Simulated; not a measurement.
# Timings for ScPdF6: PBE and r²SCAN

The system is a crystal of composition ScPdF6. A run at the r²SCAN level (8 atoms, 8×8×8 k mesh) took 2.4 min, on 1 thread of an AMD EPYC 7R43 (Zen 3). Every run below took under five minutes.

Cell: 8 atoms, space group Fm-3m, edges of 5.736 Å, angles of 60°, 16.68 Å³ per atom. Single points with forces, stress, bands on a path, DOS, Bader charges, populations and fields on a grid, run with an electronic-structure code. Settings: an 8×8×8 k mesh. Each one ran with 1 thread of an AMD EPYC 7R43 (Zen 3).

| Method | Basis | Gap (eV) | Pressure (GPa) | Largest force (eV/Å) | Net moment (μB) | Wall time | Notes |
| --- | --- | --- | --- | --- | --- | --- | --- |
| PBE | PAW, 420 eV | none | 0.0 | 0.007 | 1.00 | 2.8 min | spin-polarised; started from an earlier run |
| r²SCAN | PAW, 500 eV | none | −2.9 | 0.141 | – | 2.4 min | no spin polarisation |

No cost ratio is given, since the runs differ in settings.

The r²SCAN run was launched with `dft run input.yaml --threads 1 --pin off --max-ram 2048MiB --backend cpu --events-out ev --progress --plain --runs-dir out`.

Times are wall-clock times, each measured once on a host shared with other jobs, which makes it rough. The times of the program are those of a development build of December 2026. With spin, its times can include a search for a lower state. Results belong to these settings; their convergence is not shown here.
